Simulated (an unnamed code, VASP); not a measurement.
# Timings for CaNbO3: PBE and r²SCAN

The system is a crystal of composition CaNbO3. A run at the r²SCAN level (5 atoms, 9×9×9 k mesh) took 5.5 min in VASP, with 1 MPI rank on an AMD EPYC 7R13 (Zen 3).

Starting cell: 5 atoms, space group Pm-3m, edges of 3.921 Å, angles of 90°, 12.06 Å³ per atom. Relaxation of cell and atoms, computed with the unnamed code. Settings: plane waves to 420 eV with PAW; a 3×3×3 k mesh; no spin polarisation; PBE. Result: relaxed volume 13.01 Å³/atom, no gap.

Another cell: 5 atoms, space group Pm-3m, edges of 4.000 Å, angles of 90°, 12.80 Å³ per atom. Single point with fields on a grid, computed with VASP 6.6.1. Settings: plane waves to 660 eV with PAW (Ca_sv, Nb_sv, O); a 9×9×9 k mesh; no spin polarisation. r²SCAN took 5.5 min with 1 MPI rank on an AMD EPYC 7R13 (Zen 3). Result: no gap, pressure −0.6 GPa.

The time of r²SCAN includes a first step with PBE, which took 69 s. A busy host probably lengthened the run of r²SCAN.

Each step of the r²SCAN run was launched with `mpirun -np 1 vasp_std > vasp.out`.

Each time is the wall time of a single run on a host shared with other jobs, which makes it rough. The unnamed code was a development build of December 2026. The 3×3×3 mesh is coarse, and a denser one would cost more. The results hold for the settings shown, and need not be converged.
